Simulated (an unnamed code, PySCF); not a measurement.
# C3H11NSi: results and run times by method

C3H11NSi (SMILES CCCN[SiH3]) has 16 atoms, and is taken here as neutral and with spin multiplicity 1. A TDDFT calculation at the PBE0/def2-SVPD level (192 basis functions) finished in PySCF.

Neighbour distances include: Si–N 1.72 Å, C–N 1.44 Å, C–C 1.52 to 1.53 Å, Si–H 1.46 to 1.47 Å. Single points, run with the unnamed code. Each one ran with 2 threads of an Arm Neoverse V2.

| Method | Basis | Energy (hartree) | Wall time | Notes |
| --- | --- | --- | --- | --- |
| r²SCAN-D4 | def2-SVP (129 functions) | −464.83255 | 2.1 s | no search from other starts |
| HF | STO-3G (40 functions) | −457.98590 | 0.16 s |  |

No cost ratio is given, since the runs differ in settings.

Neighbour distances include: Si–N 1.72 Å, C–N 1.44 Å, C–C 1.52 to 1.53 Å, Si–H 1.46 to 1.47 Å. TDDFT calculation with polarisability, computed with PySCF 2.14.0 (with in-house routines). Settings: def2-SVPD (192 functions); density fitting; PBE0 (6 singlets and 2 triplets). Result: lowest singlet excitation 5.71 eV, HOMO–LUMO gap 7.07 eV.

The r²SCAN-D4/def2-SVP run was launched with `dft run input.yaml --threads 2 --pin off --max-ram 4350MiB --events-out events.jsonl --progress --plain --runs-dir runs`.

Each time is the wall time of a single run on a host shared with other jobs, which makes it rough. The times of the unnamed code are those of a development build of December 2026. Unless noted, its times include a search for a lower state from other starts. Results belong to these settings; their convergence is not shown here.
